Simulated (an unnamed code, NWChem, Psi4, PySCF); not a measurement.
The cost of calculations on C2H2S

C2H2S has 5 atoms, and is taken here with a charge of +1 and with spin multiplicity 2. A run at the CCSD(T)/def2-SVPD level (83 basis functions) needed 30 s in the unnamed code, on 1 thread of an Arm Neoverse V1.

Neighbour distances: C–S 1.68 Å, C–C 1.20 Å, S–H 1.35 Å, C–H 1.06 Å. Single points, computed with the unnamed code. Settings: unrestricted. Each one ran with 1 thread of an Arm Neoverse V1.

Method    Basis                     Energy (hartree)  Correlation energy (hartree)  Wall time  Notes
PBE       def2-SVPD (83 functions)  −474.73517        –                             7.2 s
revPBE    def2-SVPD (83 functions)  −474.92032        –                             7.2 s
r²SCAN    def2-SVPD (83 functions)  −474.92811        –                             15 s
HF        def2-SVPD (83 functions)  −473.86225        –                             3.3 s
HSE06     def2-SVPD (83 functions)  −474.75533        –                             9.6 s
PBE0      def2-SVPD (83 functions)  −474.76679        –                             9.0 s
ωB97M-V   def2-SVPD (83 functions)  −474.94633        –                             73 s
B2PLYP    def2-SVPD (83 functions)  −474.78610        –                             9.6 s      7 frozen orbitals
MP2       def2-SVPD (83 functions)  −474.22016        −0.35790                      3.0 s      7 frozen orbitals
RPA@PBE   def2-SVPD (83 functions)  −474.45199        −0.62061                      13 s       7 frozen orbitals
CCSD(T)   def2-SVPD (83 functions)  −474.27755        −0.41530                      30 s       7 frozen orbitals
CCSDT     STO-3G (21 functions)     −469.00265        −0.19119                      1.2 s      7 frozen orbitals
CCSDT(Q)  STO-3G (21 functions)     −469.00379        −0.19233                      1.6 s      7 frozen orbitals
CCSDTQ    STO-3G (21 functions)     −469.00400        −0.19254                      69 s       7 frozen orbitals
full CI   STO-3G (21 functions)     −469.00408        –                             2.9 min    7 frozen orbitals

No ratio to PBE/def2-SVPD is drawn for the higher levels, because of different settings or searches for a lower state. ⟨S²⟩ of the unrestricted determinant reaches 1.02, against 0.75 for a pure spin state. MP2/def2-SVPD gives 86 % of the correlation energy of CCSD(T)/def2-SVPD.

The geometry is the same as above. Single points, computed with Psi4 1.11. Settings: def2-SVPD (83 functions); unrestricted.

Method      Energy (hartree)  Correlation energy (hartree)  Hardware                                       Notes
PBE         −474.73517        –                             1 thread, Intel Xeon 6975P-C (Granite Rapids)  also forces
r²SCAN      −474.92814        –                             1 thread, Intel Xeon 6975P-C (Granite Rapids)  also forces
HF          −473.86225        –                             1 thread, Intel Xeon 6975P-C (Granite Rapids)  also forces
ωB97M-V     −474.94633        –                             1 thread, AMD EPYC 9R45 (Zen 5)
DSD-PBEP86  −474.51162        –                             1 thread, AMD EPYC 7R43 (Zen 3)                7 frozen orbitals; density fitting for correlation
MP2         −474.22016        −0.35790                      1 thread, Intel Xeon 6975P-C (Granite Rapids)  7 frozen orbitals
MP3         −474.24813        −0.38588                      1 thread, AMD EPYC 7R43 (Zen 3)                7 frozen orbitals
CCSD(T)     −474.27755        −0.41530                      1 thread, Intel Xeon 6975P-C (Granite Rapids)  7 frozen orbitals

⟨S²⟩ of the unrestricted determinant reaches 0.91, against 0.75 for a pure spin state. MP2 gives 86 % of the correlation energy of CCSD(T). The T1 diagnostic reaches 0.045, so coupled cluster is less dependable here than usual.

The geometry is the same as above. Single points, computed with NWChem 7.3.0. Settings: def2-SVPD (83 functions); unrestricted.

Method   Energy (hartree)  Correlation energy (hartree)  Hardware                                             Notes
PBE      −474.73517        –                             1 thread, Intel Xeon Platinum 8259CL (Cascade Lake)
r²SCAN   −474.92811        –                             1 thread, Intel Xeon Platinum 8259CL (Cascade Lake)
HF       −473.86225        –                             1 thread, Intel Xeon Platinum 8259CL (Cascade Lake)
B3LYP    −475.02336        –                             1 thread, Intel Xeon Platinum 8259CL (Cascade Lake)
B2PLYP   −474.78610        –                             1 thread, Intel Xeon at 2.6 GHz (Ice Lake)           7 frozen orbitals
MP2      −474.22016        −0.35790                      1 thread, Intel Xeon Platinum 8259CL (Cascade Lake)  7 frozen orbitals
CCSD(T)  −474.27755        −0.41530                      1 thread, Intel Xeon Platinum 8375C (Ice Lake)       7 frozen orbitals

⟨S²⟩ of the unrestricted determinant reaches 0.91, against 0.75 for a pure spin state. MP2 gives 86 % of the correlation energy of CCSD(T).

The geometry is the same as above. Single points, run with PySCF 2.14.0. Settings: def2-SVPD (83 functions); unrestricted. Each run used 1 thread of an Arm Neoverse V2.

Method   Energy (hartree)  Correlation energy (hartree)  Notes
PBE      −474.73517        –
r²SCAN   −474.92810        –
B3LYP    −475.02336        –
B2PLYP   −474.78610        –                             7 frozen orbitals
CCSD(T)  −474.27755        −0.41530                      7 frozen orbitals

⟨S²⟩ of the unrestricted determinant reaches 0.91, against 0.75 for a pure spin state.

The CCSD(T)/def2-SVPD (unnamed code) run was launched with:
    dft run job.yaml --threads 1 --pin off --max-ram 3480MiB --events-out events.jsonl --progress --plain --runs-dir runs

Times are wall-clock times, each measured once on a host shared with other jobs, which makes it rough. The unnamed code was a development build of December 2026, and later builds may differ in speed. Unless noted, its times include a search for a lower state from other starts. Results belong to these settings; their convergence is not shown here.
